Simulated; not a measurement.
# CH3Cl3Si: results and run times by method

CH3Cl3Si has 8 atoms, and is taken here as neutral and with spin multiplicity 3, which need not be its ground state. A run at the PBE0-D4/def2-TZVP level (197 basis functions) needed 39 s, on 2 threads of an Intel Xeon Platinum 8488C (Sapphire Rapids). Every run below took under a minute.

Neighbour distances: Si–Cl 2.05 Å, Si–C 1.85 Å, C–H 1.10 Å. Single points, run with an electronic-structure code. Settings: def2-TZVP (197 functions); unrestricted; no search from other starts. Each one ran with 2 threads of an Intel Xeon Platinum 8488C (Sapphire Rapids).

| Method | Energy (hartree) | Wall time | Notes |
| --- | --- | --- | --- |
| PBE-D4 | −1709.24123 | 14 s | started from an earlier run |
| r²SCAN-D4 | −1709.85185 | 35 s | started from an earlier run |
| PBE0-D4 | −1709.36404 | 39 s |  |

No ratio to PBE-D4 is drawn for r²SCAN-D4 or PBE0-D4, because of different settings or a start from an earlier run.

The PBE0-D4 run was launched with `dft run in.yaml --threads 2 --pin off --events-out ev --progress --plain --max-ram 4352MiB`.

Each time is the wall time of a single run on a host shared with other jobs, which makes it rough. The program was a development build of December 2026, and later builds may differ in speed. The results hold for the settings shown, and need not be converged.
